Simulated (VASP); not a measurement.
# The cost of calculations on Zr3Tl

The system is a crystal of composition Zr3Tl. A run at the r²SCAN level (4 atoms, 5×5×5 k mesh) needed 61 s in VASP, with 1 MPI rank on an Intel Xeon Platinum 8488C (Sapphire Rapids). Every run below took under five minutes.

Cell: 4 atoms, space group Pm-3m, edges of 4.474 Å, angles of 90°, 22.39 Å³ per atom. Single points, computed with VASP 6.6.1. Settings: plane waves to 520 eV with PAW (Tl_d, Zr_sv); no spin polarisation.
- PBE (4×4×4 mesh): 48 s with 1 MPI rank on an AMD EPYC 7R13 (Zen 3); no gap, pressure 0.7 GPa
- PBEsol (8×8×8 mesh): 88 s with 1 MPI rank on an Intel Xeon Platinum 8375C (Ice Lake); no gap, pressure −3.5 GPa
- r²SCAN (5×5×5 mesh): 61 s with 1 MPI rank on an Intel Xeon Platinum 8488C (Sapphire Rapids); no gap, pressure 0.2 GPa

No ratio to PBE is drawn for r²SCAN, since the runs differ in hardware and settings. The time of r²SCAN includes a first step with PBE, which took 13 s.

Each step of the r²SCAN run was launched with `mpirun -np 1 vasp_std > vasp.out`.

Times are wall-clock times, each measured once on a host shared with other jobs, which makes it rough. The results hold for the settings shown, and need not be converged.
